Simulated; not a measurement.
# AlPNH7 at 2 levels of theory: results, times and hardware

AlPNH7 has 10 atoms, and is taken here as neutral and with spin multiplicity 1. A geometry optimisation at the r²SCAN-D4/6-31G* level (67 basis functions) took 96 s, on 1 thread of an Arm Neoverse V1. Every run below took under five minutes.

Neighbour distances at the start include: Al–P 2.30 Å, Al–N 1.78 Å, P–H 1.43 Å, Al–H 1.59 Å. No bond of normal length joins AlPNH5 and H2, which come within 2.59 Å. Geometry optimisation, computed with an electronic-structure code. Settings: 6-31G* (67 functions). r²SCAN-D4 took 96 s on 1 thread of an Arm Neoverse V1. Result: energy −642.61799 hartree, dipole 2.14 D.

Neighbour distances at the start include: Al–P 2.30 Å, Al–N 1.79 Å, P–H 1.43 to 1.44 Å, Al–H 1.59 Å. No bond of normal length joins AlPNH5 and H2, which come within 2.17 Å. Geometry optimisation, computed with an electronic-structure code. Settings: 6-31G* (67 functions). BLYP took 30 s on 2 threads of an Arm Neoverse V1. Result: energy −642.66975 hartree, dipole 2.13 D.

The r²SCAN-D4 run was launched with `dft run input.yaml --threads 1 --pin off --max-ram 2048MiB --backend cpu --events-out ev --progress --plain --runs-dir out`.

Times are wall-clock times, each measured once on a shared host, where other jobs can slow it. The times of the program are those of a development build of December 2026. Unless noted, its times include a search for a lower state from other starts. The results hold for the settings shown, and need not be converged.
